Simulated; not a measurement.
# The cost of calculations on CH3NSi

CH3NSi (SMILES [C-]#[NH+].[SiH2]) has 6 atoms, and is taken here as neutral and with spin multiplicity 1. A run at the CCSD(T)/aug-cc-pVDZ level (100 basis functions) needed 15 s, on 1 thread of an Intel Xeon at 2.5 GHz (Skylake/Cascade Lake).

Neighbour distances: C–N 1.16 Å, Si–H 1.48 to 1.49 Å, N–H 1.00 Å. No bond of normal length joins CHN and SiH2, which come within 3.11 Å. Single points, computed with an electronic-structure code. Settings: aug-cc-pVDZ (100 functions). Each one ran with 1 thread of an Intel Xeon at 2.5 GHz (Skylake/Cascade Lake).

| Method | Energy (hartree) | Correlation energy (hartree) | Wall time | Notes |
| --- | --- | --- | --- | --- |
| PBE | −383.74391 | – | 3.6 s |  |
| SVWN5 | −382.01508 | – | 2.1 s |  |
| B97M-V | −383.93666 | – | 10 s |  |
| B3LYP-D4 | −384.04781 | – | 5.1 s |  |
| BHLYP-D4 | −383.96811 | – | 4.2 s |  |
| PBE0-D4 | −383.77769 | – | 3.9 s |  |
| B2PLYP | −383.80446 | – | 6.9 s | 7 frozen orbitals |
| MP2 | −383.26423 | −0.37479 | 3.6 s | 7 frozen orbitals |
| RPA@PBE | −383.51276 | −0.64792 | 7.2 s | 7 frozen orbitals |
| CCSD(T) | −383.32208 | −0.43264 | 15 s | 7 frozen orbitals |

At the same numerical settings on the same kind of machine, B2PLYP took about 1.9 times as long as PBE, MP2 about as long and RPA@PBE about 2.0 times. No ratio to PBE is drawn for CCSD(T), since the runs differ in settings. MP2 gives 87 % of the correlation energy of CCSD(T).

The CCSD(T) run was launched with `dft run job.yaml --threads 1 --pin off --max-ram 2610MiB --events-out events.jsonl --progress --plain --runs-dir runs`.

Times are wall-clock times, each measured once on a shared host, where other jobs can slow it. The program was a development build of December 2026, and later builds may differ in speed. Unless noted, its times include a search for a lower state from other starts. The results hold for the settings shown, and need not be converged.
